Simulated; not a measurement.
# How long does CCSD(T) take for C2HS?

C2HS has 4 atoms, and is taken here with a charge of −1 and with spin multiplicity 1. A run at the CCSD(T)/def2-TZVPPD level (142 basis functions) finished in 11 s, on 2 threads of an Arm Neoverse V1. Every run below took under a minute.

Neighbour distances: C–S 1.55 to 1.63 Å, C–H 1.10 Å. Single points, computed with an electronic-structure code. Settings: def2-TZVPPD (142 functions). Hardware for each run: 2 threads of an Arm Neoverse V1.

| Method | Energy (hartree) | Correlation energy (hartree) | HOMO–LUMO gap (eV) | Wall time | Notes |
| --- | --- | --- | --- | --- | --- |
| PBE-D4 | −474.59454 | – | – | 1.2 s |  |
| r²SCAN-D4 | −474.77962 | – | – | 2.6 s |  |
| B3LYP-D4 | −474.86773 | – | – | 1.6 s |  |
| PBE0-D4 | −474.60725 | – | 3.42 | 1.5 s |  |
| ωB97M-V | −474.78057 | – | – | 5.5 s |  |
| CCSD(T) | −474.20374 | −0.58296 | – | 11 s | 7 frozen orbitals |

With matching settings and hardware, r²SCAN-D4 took about 2.0 times as long as PBE-D4, ωB97M-V about 4.4 times and CCSD(T) about 8.4 times.

The CCSD(T) run was launched with `dft run in.yaml --threads 2 --pin off --events-out ev --progress --plain --max-ram 4352MiB`.

Each time is the wall time of a single run on a host shared with other jobs, which makes it rough. The program was a development build of December 2026, and later builds may differ in speed. Unless noted, its times include a search for a lower state from other starts. The results hold for the settings shown, and need not be converged.
